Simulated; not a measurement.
What r²SCAN and CCSD(T) cost for C5H3FOS

C5H3FOS (SMILES O=Cc1cc(F)cs1) has 11 atoms, and is taken here as neutral and with spin multiplicity 1. A run at the CCSD(T)/def2-SVP level (131 basis functions) needed 42 s, on 2 threads of an Arm Neoverse V2. Every run below took under a minute.

Neighbour distances include: C–S 1.72 to 1.74 Å, C–F 1.33 Å, C–O 1.21 Å, C–C 1.38 to 1.46 Å. Single points, run with an electronic-structure code. Hardware for each run: 2 threads of an Arm Neoverse V2.

Method   Basis                       Energy (hartree)  Correlation energy (hartree)  Wall time  Notes
MP2      def2-TZVPP (301 functions)  −764.46577        −1.42652                      15 s       12 frozen orbitals
CCSD(T)  def2-SVP (131 functions)    −763.68391        −1.21589                      42 s       12 frozen orbitals

No cost ratio is given, since the runs differ in settings.

Another geometry was used too. Neighbour distances include: C–S 1.71 to 1.74 Å, C–F 1.34 Å, C–O 1.20 Å, C–C 1.37 to 1.45 Å. Single point, run with an electronic-structure code. Settings: def2-SVP (131 functions); no search from other starts. r²SCAN-D4 took 3.3 s on 2 threads of an Arm Neoverse V2. Result: energy −764.95642 hartree, HOMO–LUMO gap 3.42 eV.

The CCSD(T)/def2-SVP run was launched with:
    dft run input.yaml --threads 2 --pin off --max-ram 5220MiB --events-out events.jsonl --progress --plain --runs-dir runs

Times are wall-clock times, each measured once on a shared host, where other jobs can slow it. The times of the program are those of a development build of December 2026. Unless noted, its times include a search for a lower state from other starts. The results hold for the settings shown, and need not be converged.
